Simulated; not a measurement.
# Li2Co3BiO8: results and run times by method

The system is a crystal of composition Li2Co3BiO8. A run at the HSE06 level (14 atoms, 4×4×4 k mesh) took 2.1 min, on one NVIDIA H100 GPU and 2 threads of an AMD EPYC 7R13 (Zen 3). Every run below took under five minutes.

Cell: 14 atoms, space group R-3m, edges of 6.033 Å, angles of 56.5°, 10.20 Å³ per atom. Single points with forces, stress and bands on a path, run with an electronic-structure code. Settings: no spin polarisation. Each one ran with one NVIDIA H100 GPU and 2 threads of an AMD EPYC 7R13 (Zen 3).

| Method | Basis | k mesh | Gap (eV) | Pressure (GPa) | Largest force (eV/Å) | Wall time |
| --- | --- | --- | --- | --- | --- | --- |
| PBE | PAW, 420 eV | 6×6×6 | 0.73 | 6.8 | 0.465 | 9.5 s |
| r²SCAN | PAW, 500 eV | 6×6×6 | 1.01 | 0.0 | 0.001 | 11 s |
| HSE06 | PAW, 420 eV | 4×4×4 | 2.30 | −3.5 | 0.718 | 2.1 min |
| PBE0 | PAW, 420 eV | 4×4×4 | 3.05 | −3.6 | 0.740 | 2.0 min |

No ratio to PBE is drawn for r²SCAN, HSE06 or PBE0, since the runs differ in settings.

Starting cell: 14 atoms, space group R-3m, edges of 6.211 Å, angles of 55.5°, 10.85 Å³ per atom. Relaxation of cell and atoms, computed with an electronic-structure code. Settings: plane waves to 500 eV with PAW; a 6×6×6 k mesh; no spin polarisation. r²SCAN took 25 s on one NVIDIA H100 GPU and 2 threads of an AMD EPYC 7R13 (Zen 3). Result: relaxed volume 10.20 Å³/atom, gap 1.01 eV.

Times are wall-clock times, each measured once on a shared host, where other jobs can slow it. Other jobs may have used the GPU too. The program was a development build of December 2026, and later builds may differ in speed. Gaps are read on the k mesh, which can miss the band edges. Results belong to these settings; their convergence is not shown here.
